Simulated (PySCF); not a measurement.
# Timings for NdH4: BLYP and TPSSh

NdH4 has 5 atoms, and is taken here with a charge of −1 and with spin multiplicity 1. A run at the TPSSh level (53 basis functions) finished in 3.1 s in PySCF, on 2 threads of an Arm Neoverse V1, building on an earlier run. Every run below took under ten seconds.

Neighbour distances: Nd–H 2.15 Å. Single points with forces, run with PySCF 2.14.0. Settings: Nd lcecp-1-SVP with ECP49, H def2-SVP (53 functions); density fitting; 3 f electrons in the core, outside the multiplicity; started from an earlier run. Each run used 2 threads of an Arm Neoverse V1.

| Method | Energy (hartree) | HOMO–LUMO gap (eV) | Wall time |
| --- | --- | --- | --- |
| BLYP | −36.23624 | 3.81 | 1.6 s |
| TPSSh | −36.29180 | 5.00 | 3.1 s |

No cost ratio is given, because of a start from an earlier run.

The TPSSh run was launched with `OMP_NUM_THREADS=2 python run.py`.

Each time is the wall time of a single run on a host shared with other jobs, which makes it rough. Results belong to these settings; their convergence is not shown here.
